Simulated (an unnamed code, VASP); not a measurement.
# Mg4: results and run times by method

The system is an interface cell of composition Mg4. A relaxation of the atoms and part of the cell at the r²SCAN level (4 atoms, 18×18×8 k mesh) took 36 s in the unnamed code, on 4 threads of an Intel Xeon Platinum 8175M (Skylake).

Starting cell: 4 atoms, edges of 3.180, 3.180 and 10.319 Å, angles of 90°, 90° and 120°. Relaxation of the atoms and part of the cell, run with the unnamed code. Further output: fields on a grid. Settings: plane waves to 500 eV with PAW (an earlier set); an 18×18×8 k mesh; no spin polarisation. r²SCAN took 36 s on 4 threads of an Intel Xeon Platinum 8175M (Skylake). Result: no gap.

Another structure of this composition: 4 atoms, edges of 3.196, 3.196 and 10.372 Å, angles of 90°, 90° and 120°. Single point with forces, stress and fields on a grid, run with VASP 6.6.1. Settings: plane waves to 520 eV with PAW (Mg); an 18×18×8 k mesh; no spin polarisation; PBE with 1 MPI rank on an Intel Xeon. Result: no gap.

The r²SCAN run was launched with `dft run input.yaml --threads 4 --pin off --max-ram 10240MiB --backend cpu --events-out ev --progress --plain --runs-dir out`.

Times are wall-clock times, each measured once on a host shared with other jobs, which makes it rough. The unnamed code was a development build of December 2026, and later builds may differ in speed. The results hold for the settings shown, and need not be converged.
